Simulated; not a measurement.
# How long does PBE0 take for CSi6?

CSi6 has 7 atoms, and is taken here with a charge of −1 and with spin multiplicity 2. A run at the PBE0-D4/def2-TZVPD level (295 basis functions) finished in 98 s, on 4 threads of an Intel Xeon Platinum 8375C (Ice Lake).

Neighbour distances: Si–Si 2.29 to 2.70 Å, Si–C 1.88 to 2.15 Å. Single points, computed with an electronic-structure code. Settings: def2-TZVPD (295 functions); unrestricted; no search from other starts. Each one ran with 4 threads of an Intel Xeon Platinum 8375C (Ice Lake).

| Method | Energy (hartree) | Wall time | Notes |
| --- | --- | --- | --- |
| LDA | −1767.90074 | 10 s | started from an earlier run |
| PBE-D4 | −1774.21795 | 23 s | started from an earlier run |
| PBE0-D4 | −1774.34953 | 98 s |  |

No ratio to PBE-D4 is drawn for PBE0-D4, since the runs differ in settings. The highest filled level lies above zero in at least one run, where the extra charge is then held only by the finite basis.

The PBE0-D4 run was launched with `dft run in.yaml --threads 4 --pin off --events-out ev --progress --plain --max-ram 4787MiB`.

Each time is the wall time of a single run on a shared host, where other jobs can slow it. The times of the program are those of a development build of December 2026. Results belong to these settings; their convergence is not shown here.
